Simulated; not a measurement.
Si63C63Cl at 3 levels of theory: results, times and hardware

The system is a supercell of composition Si63C63Cl with a charge of +1 per cell. A run at the HSE06 level (127 atoms, 1×1×1 shifted k mesh) finished in 78 s, on one NVIDIA H100 GPU and 4 threads of an AMD EPYC 7R13 (Zen 3), building on an earlier run. Every run below took under five minutes.

Cell: 127 atoms, edges of 12.388 Å, angles of 60°, 10.58 Å³ per atom. Single points with forces, run with an electronic-structure code. Settings: spin-polarised; total moment held. Each one ran with one NVIDIA H100 GPU and 4 threads of an AMD EPYC 7R13 (Zen 3).

Method  Basis                         k mesh         Gap (eV)  Largest force (eV/Å)  Net moment (μB)  Wall time  Notes
PBE     PAW (an earlier set), 420 eV  1×1×1 shifted  0.68      0.015                 2.00             3.7 s      started from an earlier run
r²SCAN  PAW (an earlier set), 500 eV  2×2×2 shifted  0.74      0.163                 2.00             14 s
HSE06   PAW (an earlier set), 420 eV  1×1×1 shifted  –         0.326                 –                78 s       started from an earlier run; also populations, field gradients and analysis of states

No ratio to PBE is drawn for r²SCAN or HSE06, since the runs differ in settings. At one k point in this cell, the results of HSE06 may be off.

Times are wall-clock times, each measured once on a host shared with other jobs, which makes it rough. Other jobs may have used the GPU too. The times of the program are those of a development build of December 2026. With spin, its times can include a search for a lower state. Gaps lie between the cell's highest filled and lowest empty level on the k mesh. Results belong to these settings; their convergence is not shown here.
